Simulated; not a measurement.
# How long does r²SCAN take for InAlF4?

The system is a crystal of composition InAlF4. A run at the r²SCAN level (6 atoms, 6×6×6 k mesh) finished in 16 s, on 1 thread of an Arm Neoverse V1. Every run below took under a minute.

Starting cell: 6 atoms, space group P-43m, edges of 5.019 Å, angles of 90°, 21.07 Å³ per atom. Relaxation of cell and atoms, computed with an electronic-structure code. Settings: plane waves to 420 eV with PAW; a 6×6×6 k mesh; no spin polarisation. PBE took 44 s on 1 thread of an Arm Neoverse V1. Result: relaxed volume 21.55 Å³/atom, gap 4.22 eV.

Another cell: 6 atoms, space group P-43m, edges of 5.057 Å, angles of 90°, 21.55 Å³ per atom. Single point with forces and stress, run with an electronic-structure code. Settings: plane waves to 500 eV with PAW; a 6×6×6 k mesh; no spin polarisation. r²SCAN took 16 s on 1 thread of an Arm Neoverse V1. Result: gap 4.45 eV, pressure −2.1 GPa, largest force 0.348 eV/Å.

The r²SCAN run was launched with `dft run input.yaml --threads 1 --pin off --max-ram 2560MiB --backend cpu --events-out ev --progress --plain --runs-dir out`.

Times are wall-clock times, each measured once on a shared host, where other jobs can slow it. The program was a development build of December 2026, and later builds may differ in speed. Gaps are read on the k mesh, which can miss the band edges. Results belong to these settings; their convergence is not shown here.
